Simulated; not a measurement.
# Timings for C2HAlF: r²SCAN, CCSD(T) and more

C2HAlF (SMILES [C-]#[C][AlH][F]) has 5 atoms, and is taken here with a charge of −1 and with spin multiplicity 1. A run at the CCSD(T)/def2-SVPD level (95 basis functions) needed 8.4 s, on 1 thread of an Arm Neoverse V1. Every run below took under ten seconds.

Neighbour distances: Al–F 1.71 Å, Al–C 1.84 Å, C–C 1.26 Å, Al–H 1.60 Å. Single points, computed with an electronic-structure code. Each run used 1 thread of an Arm Neoverse V1.

| Method | Basis | Energy (hartree) | Correlation energy (hartree) | Wall time | Notes |
| --- | --- | --- | --- | --- | --- |
| MP2 | def2-TZVPPD (179 functions) | −418.40451 | −0.63173 | 4.8 s | 8 frozen orbitals |
| CCSD(T) | def2-SVPD (95 functions) | −418.04410 | −0.56098 | 8.4 s | 8 frozen orbitals |

No ratio is drawn from the two times, since the runs differ in settings.

Another geometry was used too. Neighbour distances: Al–F 1.71 Å, Al–C 1.89 Å, C–C 1.24 Å, Al–H 1.63 Å. Single point, run with an electronic-structure code. Settings: def2-SVPD (95 functions); no search from other starts. r²SCAN-D4 took 2.4 s on 1 thread of an Arm Neoverse V1. Result: energy −418.78807 hartree.

The CCSD(T)/def2-SVPD run was launched with `dft run input.yaml --threads 1 --pin off --max-ram 2610MiB --events-out events.jsonl --progress --plain --runs-dir runs`.

Times are wall-clock times, each measured once on a host shared with other jobs, which makes it rough. The program was a development build of December 2026, and later builds may differ in speed. Unless noted, its times include a search for a lower state from other starts. The results hold for the settings shown, and need not be converged.
